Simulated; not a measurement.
# How long does r²SCAN take for CHGaOZn?

CHGaOZn has 5 atoms, and is taken here as neutral and with spin multiplicity 1. A run at the r²SCAN-D4/def2-SVP level (96 basis functions) took 1.3 s, on 2 threads of an AMD EPYC 7R43 (Zen 3). Every run below took under ten seconds.

Neighbour distances: Zn–Ga 2.64 Å, Ga–C 2.22 Å, Zn–C 2.29 Å, C–O 1.16 Å. No bond of normal length joins CGaOZn and H, which come within 1.88 Å. Single points, computed with an electronic-structure code. Each run used 2 threads of an AMD EPYC 7R43 (Zen 3).
- r²SCAN-D4 (def2-SVP, 96 functions; no search from other starts): 1.3 s; energy −3817.45412 hartree
- HF (STO-3G, 47 functions): 2.6 s; energy −3769.79156 hartree

No cost ratio is given, since the runs differ in settings.

The r²SCAN-D4/def2-SVP run was launched with `dft run input.yaml --threads 2 --pin off --max-ram 4350MiB --events-out events.jsonl --progress --plain --runs-dir runs`.

Each time is the wall time of a single run on a host shared with other jobs, which makes it rough. The program was a development build of December 2026, and later builds may differ in speed. Unless noted, its times include a search for a lower state from other starts. The results hold for the settings shown, and need not be converged.
